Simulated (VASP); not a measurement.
# Timings for Ga2AlP3: PBE, r²SCAN and more

The system is a crystal of composition Ga2AlP3. A run at the r²SCAN level (12 atoms, 12×12×2 k mesh) took 38 min in VASP, with 1 MPI rank on an Intel Xeon.

Cell: 12 atoms, space group P6_3mc, edges of 3.883, 3.883 and 19.178 Å, angles of 90°, 90° and 120°, 20.87 Å³ per atom. Single points with forces and stress, computed with VASP 6.6.1. Settings: no spin polarisation. Hardware for each run: 1 MPI rank on an Intel Xeon.
- PBE (plane waves to 500 eV with PAW (Al, Ga_d, P); 18×18×3 mesh): 15 min; gap 1.42 eV, pressure 0.0 GPa, largest force 0.011 eV/Å
- revPBE (plane waves to 500 eV with PAW (Al, Ga_d, P); 12×12×2 mesh; also fields on a grid): 9.2 min; gap 1.49 eV, pressure 1.3 GPa, largest force 0.029 eV/Å
- r²SCAN (plane waves to 520 eV with PAW (Al, Ga_d, P); 12×12×2 mesh): 38 min; gap 1.73 eV, pressure −2.2 GPa, largest force 0.047 eV/Å

No ratio to PBE is drawn for r²SCAN, since the runs differ in settings. The time of r²SCAN includes a first step with PBE, which took 9.3 min.

Each step of the r²SCAN run was launched with `mpirun -np 1 vasp_std > vasp.out`.

Times are wall-clock times, each measured once on a host shared with other jobs, which makes it rough. Gaps are read on the k mesh, which can miss the band edges. The results hold for the settings shown, and need not be converged.
